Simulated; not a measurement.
# C3H10BN at 8 levels of theory: results, times and hardware

C3H10BN has 15 atoms, and is taken here as neutral and with spin multiplicity 1. A run at the CCSD(T)/def2-TZVPP level (295 basis functions) took 13 min, on 4 threads of an Arm Neoverse V1.

Neighbour distances include: C–N 1.51 Å, B–N 1.61 Å, C–C 1.50 Å, B–C 1.57 Å. Single points, computed with an electronic-structure code. Hardware for each run: 4 threads of an Arm Neoverse V1.

| Method | Basis | Energy (hartree) | Correlation energy (hartree) | HOMO–LUMO gap (eV) | Dipole (D) | Wall time | Notes |
| --- | --- | --- | --- | --- | --- | --- | --- |
| PBE-D4 | def2-TZVPP (295 functions) | −199.73513 | – | 5.64 | 3.34 | 3.1 s | also forces |
| r²SCAN-D4 | def2-TZVPP (295 functions) | −199.88678 | – | 6.55 | 3.35 | 6.0 s | also forces |
| B3LYP-D4 | def2-TZVPP (295 functions) | −200.04073 | – | 7.20 | 3.30 | 6.0 s | also forces |
| PBE0-D4 | def2-TZVPP (295 functions) | −199.77054 | – | 7.72 | – | 3.4 s |  |
| ωB97X-V | def2-TZVPP (295 functions) | −199.95686 | – | 11.95 | – | 9.5 s |  |
| B2PLYP | def2-TZVPP (295 functions) | −199.81915 | – | – | – | 7.0 s | 5 frozen orbitals |
| MP2 | def2-QZVPP (585 functions) | −199.54600 | −0.91571 | – | – | 39 s | 5 frozen orbitals |
| CCSD(T) | def2-TZVPP (295 functions) | −199.56873 | −0.94798 | – | – | 13 min | 5 frozen orbitals |

At the same numerical settings on the same kind of machine, r²SCAN-D4/def2-TZVPP took about 1.9 times as long as PBE-D4/def2-TZVPP, and B3LYP-D4/def2-TZVPP about 1.9 times. No ratio to PBE-D4/def2-TZVPP is drawn for the other higher levels, since the runs differ in settings.

The CCSD(T)/def2-TZVPP run was launched with `dft run in.yaml --threads 4 --pin off --events-out ev --progress --plain --max-ram 10444MiB`.

Times are wall-clock times, each measured once on a host shared with other jobs, which makes it rough. The times of the program are those of a development build of December 2026. Unless noted, its times include a search for a lower state from other starts. The results hold for the settings shown, and need not be converged.
